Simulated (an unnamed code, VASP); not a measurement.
# How long does r²SCAN take for Be2PbO3?

The system is a crystal of composition Be2PbO3. A relaxation of cell and atoms at the r²SCAN+rVV10 level (6 atoms, 10×10×10 k mesh) finished in 2.3 min in the unnamed code, on 2 threads of an AMD EPYC 7R13 (Zen 3).

Starting cell: 6 atoms, space group Imm2, edges of 5.217 Å, angles of 147°, 62.1° and 129°, 9.92 Å³ per atom. Relaxation of cell and atoms, computed with the unnamed code. Further output: fields on a grid. Settings: plane waves to 500 eV with PAW; a 10×10×10 k mesh; no spin polarisation. r²SCAN+rVV10 took 2.3 min on 2 threads of an AMD EPYC 7R13 (Zen 3). Result: relaxed volume 9.93 Å³/atom, gap 1.95 eV.

The cell is the same as at the start above. Single point with forces and stress, run with VASP 6.6.1. Settings: plane waves to 520 eV with PAW (Be, O, Pb_d); an 8×8×8 k mesh; no spin polarisation. PBEsol result: gap 1.60 eV, pressure 0.3 GPa, largest force 0.034 eV/Å.

The r²SCAN+rVV10 run was launched with `dft run input.yaml --threads 2 --pin off --max-ram 29491MiB --backend cpu --events-out ev --progress --plain --runs-dir out`.

Each time is the wall time of a single run on a host shared with other jobs, which makes it rough. The times of the unnamed code are those of a development build of December 2026. Gaps are read on the k mesh, which can miss the band edges. Results belong to these settings; their convergence is not shown here.
